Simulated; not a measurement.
# TaRu2Sn: results and run times by method

The system is a crystal of composition TaRu2Sn. A relaxation of cell and atoms at the r²SCAN level (4 atoms, 12×12×12 k mesh) needed 2.5 min, on 1 thread of an Intel Xeon Platinum 8488C (Sapphire Rapids). Every run below took under five minutes.

Starting cell: 4 atoms, space group Fm-3m, edges of 4.501 Å, angles of 60°, 16.12 Å³ per atom. Relaxations of cell and atoms, run with an electronic-structure code. Settings: a 12×12×12 k mesh. Each one ran with 1 thread of an Intel Xeon Platinum 8488C (Sapphire Rapids).
- PBE (plane waves to 420 eV with PAW; no spin polarisation): 31 s; relaxed volume 16.30 Å³/atom, no gap
- r²SCAN (plane waves to 500 eV with PAW; spin-polarised; also populations): 2.5 min; relaxed volume 16.04 Å³/atom, no gap, net moment 0.94 μB

No ratio is drawn from the two times, since the runs differ in settings.

The r²SCAN run was launched with `dft run input.yaml --threads 1 --pin off --max-ram 2560MiB --backend cpu --events-out ev --progress --plain --runs-dir out`.

Each time is the wall time of a single run on a shared host, where other jobs can slow it. The times of the program are those of a development build of December 2026. With spin, its times can include a search for a lower state. Some runs may not have reached the lowest state. The results hold for the settings shown, and need not be converged.
